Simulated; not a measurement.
# The cost of calculations on C2H8O4Ti

C2H8O4Ti has 15 atoms, and is taken here as neutral and with spin multiplicity 3, which need not be its ground state. A run at the PBE0-D4/def2-TZVP level (279 basis functions) needed 8.0 s, on one NVIDIA H100 GPU and 2 threads of an AMD EPYC 7R13 (Zen 3).

Neighbour distances: Ti–O 1.79 to 1.82 Å, C–O 1.40 Å, O–H 0.97 Å, C–H 1.11 to 1.12 Å. Single points, computed with an electronic-structure code. Settings: def2-TZVP (279 functions); unrestricted; no search from other starts. Each run used one NVIDIA H100 GPU and 2 threads of an AMD EPYC 7R13 (Zen 3).
- PBE-D4 (started from an earlier run): 4.3 s; energy −1230.95436 hartree
- r²SCAN-D4 (started from an earlier run): 6.5 s; energy −1231.36131 hartree
- PBE0-D4: 8.0 s; energy −1230.95202 hartree

No ratio to PBE-D4 is drawn for r²SCAN-D4 or PBE0-D4, because of different settings or a start from an earlier run.

The PBE0-D4 run was launched with `dft run in.yaml --threads 2 --pin off --events-out ev --progress --plain --max-ram 31744MiB --backend cuda --devices 0, --max-vram 18GiB`.

Each time is the wall time of a single run on a shared host, where other jobs can slow it. Other jobs may have used the GPU too. The times of the program are those of a development build of December 2026. The results hold for the settings shown, and need not be converged.
